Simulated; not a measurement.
# The cost of calculations on SiH3O2

SiH3O2 has 6 atoms, and is taken here with a charge of −1 and with spin multiplicity 1. A run at the CCSD(T)/def2-TZVPPD level (179 basis functions) needed 33 s, on 2 threads of an Arm Neoverse V2. Every run below took under a minute.

Neighbour distances: Si–O 1.56 Å, Si–H 1.65 Å, O–H 0.97 Å. No bond of normal length joins SiHO and H2O, which come within 1.82 Å. Single points, computed with an electronic-structure code. Settings: def2-TZVPPD (179 functions). Each run used 2 threads of an Arm Neoverse V2.

| Method | Energy (hartree) | Correlation energy (hartree) | HOMO–LUMO gap (eV) | Wall time | Notes |
| --- | --- | --- | --- | --- | --- |
| PBE-D4 | −441.56312 | – | – | 1.4 s |  |
| r²SCAN-D4 | −441.75938 | – | – | 3.1 s |  |
| B3LYP-D4 | −441.89737 | – | – | 2.1 s |  |
| PBE0-D4 | −441.57719 | – | 3.94 | 1.9 s |  |
| ωB97M-V | −441.79581 | – | – | 6.5 s |  |
| CCSD(T) | −441.16603 | −0.67982 | – | 33 s | 7 frozen orbitals |

With matching settings and hardware, r²SCAN-D4 took about 2.3 times as long as PBE-D4, ωB97M-V about 4.8 times and CCSD(T) about 24 times.

The CCSD(T) run was launched with `dft run in.yaml --threads 2 --pin off --events-out ev --progress --plain --max-ram 4352MiB`.

Times are wall-clock times, each measured once on a host shared with other jobs, which makes it rough. The times of the program are those of a development build of December 2026. Unless noted, its times include a search for a lower state from other starts. Results belong to these settings; their convergence is not shown here.
